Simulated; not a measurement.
Si2HO2ClF: results and run times by method

Si2HO2ClF (SMILES O=[SiH]O[Si](F)Cl) has 7 atoms, and is taken here as neutral and with spin multiplicity 2. A run at the r²SCAN-D4/def2-SVP level (101 basis functions) needed 2.4 s, on 2 threads of an Intel Xeon Platinum 8488C (Sapphire Rapids). Every run below took under ten seconds.

Neighbour distances: Si–Cl 2.00 Å, Si–F 1.62 Å, Si–O 1.50 to 1.62 Å, Si–H 1.44 Å. Single points, run with an electronic-structure code. Settings: unrestricted. Each run used 2 threads of an Intel Xeon Platinum 8488C (Sapphire Rapids).

Method     Basis                     Energy (hartree)  Wall time  Notes
r²SCAN-D4  def2-SVP (101 functions)  −1289.50606       2.4 s      no search from other starts
HF         STO-3G (43 functions)     −1272.10635       1.4 s

No cost ratio is given, since the runs differ in settings. ⟨S²⟩ of the unrestricted determinant reaches 1.12, against 0.75 for a pure spin state.

The r²SCAN-D4/def2-SVP run was launched with:
    dft run input.yaml --threads 2 --pin off --max-ram 4350MiB --events-out events.jsonl --progress --plain --runs-dir runs

Times are wall-clock times, each measured once on a host shared with other jobs, which makes it rough. The times of the program are those of a development build of December 2026. Unless noted, its times include a search for a lower state from other starts. The results hold for the settings shown, and need not be converged.
